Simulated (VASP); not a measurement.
# What PBE and HSE06 cost for YSb2

The system is a crystal of composition YSb2. A run at the HSE06 level (3 atoms, 5×5×2 k mesh) needed 25 min in VASP, with 1 MPI rank on an AMD EPYC 7R43 (Zen 3).

Cell: 3 atoms, space group C222, edges of 3.659, 3.659 and 7.516 Å, angles of 90°, 90° and 121°, 28.75 Å³ per atom. Single points with forces, stress and fields on a grid, run with VASP 6.6.1. Settings: a 5×5×2 k mesh; no spin polarisation.

| Method | Basis | Gap (eV) | Pressure (GPa) | Largest force (eV/Å) | Wall time | Hardware |
| --- | --- | --- | --- | --- | --- | --- |
| PBE | PAW (Sb, Y_sv), 500 eV | none | −0.3 | 0.210 | 27 s | 1 MPI rank, Intel Xeon Platinum 8259CL (Cascade Lake) |
| HSE06 | PAW (Sb, Y_sv), 400 eV | none | −2.3 | 0.215 | 25 min | 1 MPI rank, AMD EPYC 7R43 (Zen 3) |

No ratio is drawn from the two times, since the runs differ in hardware and settings. The time of HSE06 includes a first step with PBE, which took 15 s.

Each step of the HSE06 run was launched with `mpirun -np 1 vasp_std > vasp.out`.

Times are wall-clock times, each measured once on a host shared with other jobs, which makes it rough. Results belong to these settings; their convergence is not shown here.
